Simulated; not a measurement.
# Timings for C5H6BrNSi: HF and r²SCAN

C5H6BrNSi (SMILES [SiH3]c1ncccc1Br) has 14 atoms, and is taken here as neutral and with spin multiplicity 1. A run at the r²SCAN-D4/def2-SVP level (164 basis functions) finished in 13 s, on 2 threads of an AMD EPYC (Zen 3). Every run below took under a minute.

Neighbour distances include: C–Br 1.90 Å, Si–C 1.90 Å, C–N 1.32 to 1.33 Å, C–C 1.38 to 1.39 Å. Single points, computed with an electronic-structure code. Each one ran with 2 threads of an AMD EPYC (Zen 3).
- r²SCAN-D4 (def2-SVP, 164 functions; no search from other starts): 13 s; energy −3111.76625 hartree, HOMO–LUMO gap 4.13 eV
- HF (STO-3G, 63 functions): 2.0 s; energy −3074.51307 hartree

No cost ratio is given, since the runs differ in settings.

The r²SCAN-D4/def2-SVP run was launched with `dft run input.yaml --threads 2 --pin off --max-ram 5220MiB --events-out events.jsonl --progress --plain --runs-dir runs`.

Each time is the wall time of a single run on a host shared with other jobs, which makes it rough. The times of the program are those of a development build of December 2026. Unless noted, its times include a search for a lower state from other starts. Results belong to these settings; their convergence is not shown here.
